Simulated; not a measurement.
# How long does MP2 take for C3H15NdSi3?

C3H15NdSi3 has 22 atoms, and is taken here as neutral and with spin multiplicity 4, which need not be its ground state. A run at the MP2/def2-SVP level (249 basis functions) needed 57 s, on 4 threads of an Arm Neoverse V1, building on an earlier run. Every run below took under ten minutes.

Neighbour distances include: Nd–Si 3.16 to 3.65 Å, Nd–C 2.43 to 2.46 Å, Si–C 1.83 to 1.86 Å, Nd–H 2.52 Å. Single points, computed with an electronic-structure code. Settings: unrestricted; no search from other starts; core potential; started from an earlier run. Each one ran with 4 threads of an Arm Neoverse V1.
- PBE-D4 (def2-TZVP, 387 functions; also forces): 3.2 min; energy −1552.61201 hartree, dipole 2.31 D
- revPBE-D4 (def2-TZVP, 387 functions): 2.5 min; energy −1553.12655 hartree
- r²SCAN-D4 (def2-TZVP, 387 functions): 4.8 min; energy −1553.17645 hartree
- LC-ωPBE (def2-TZVP, 387 functions): 6.6 min; energy −1552.90306 hartree
- PBE0-D4 (def2-TZVP, 387 functions; also forces): 5.1 min; energy −1552.68949 hartree, dipole 2.67 D
- MP2 (def2-SVP, 249 functions; 22 frozen orbitals): 57 s; energy −1550.03550 hartree, correlation energy −1.59957 hartree

No ratio to PBE-D4/def2-TZVP is drawn for the higher levels, because of different settings or a start from an earlier run.

The MP2/def2-SVP run was launched with `dft run in.yaml --threads 4 --pin off --events-out ev --progress --plain --max-ram 6963MiB`.

Each time is the wall time of a single run on a shared host, where other jobs can slow it. The times of the program are those of a development build of December 2026. Results belong to these settings; their convergence is not shown here.
